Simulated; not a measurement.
# Timings for Np: PBE, HSE06 and more

The system is a periodic cell of composition Np. A run at the HSE06 level (1 atom, 1×1×1 k mesh) needed 9.7 min, on 4 threads of an Intel Xeon Platinum 8259CL (Cascade Lake).

Cell: 1 atom, edges of 14.000, 14.400 and 14.800 Å, angles of 90°. Single points, run with an electronic-structure code. Settings: plane waves to 420 eV with PAW (another set); a 1×1×1 k mesh; spin-polarised; symmetry off. Each one ran with 4 threads of an Intel Xeon Platinum 8259CL (Cascade Lake).

| Method | Gap (eV) | Net moment (μB) | Wall time | Notes |
| --- | --- | --- | --- | --- |
| PBE | 0.23 | 5.00 | 2.8 min | also fields on a grid |
| HSE06 | 1.95 | 5.00 | 9.7 min |  |
| PBE0 | 2.72 | 5.00 | 11 min |  |

No ratio to PBE is drawn for HSE06 or PBE0, since the runs differ in settings. The gap is 1.72 eV wider with HSE06 than with PBE.

The HSE06 run was launched with `dft run input.yaml --threads 4 --pin off --max-ram 10240MiB --backend cpu --events-out ev --progress --plain --runs-dir out`.

Each time is the wall time of a single run on a host shared with other jobs, which makes it rough. The program was a development build of December 2026, and later builds may differ in speed. With spin, its times can include a search for a lower state. Gaps lie between the cell's highest filled and lowest empty level on the k mesh. Results belong to these settings; their convergence is not shown here.
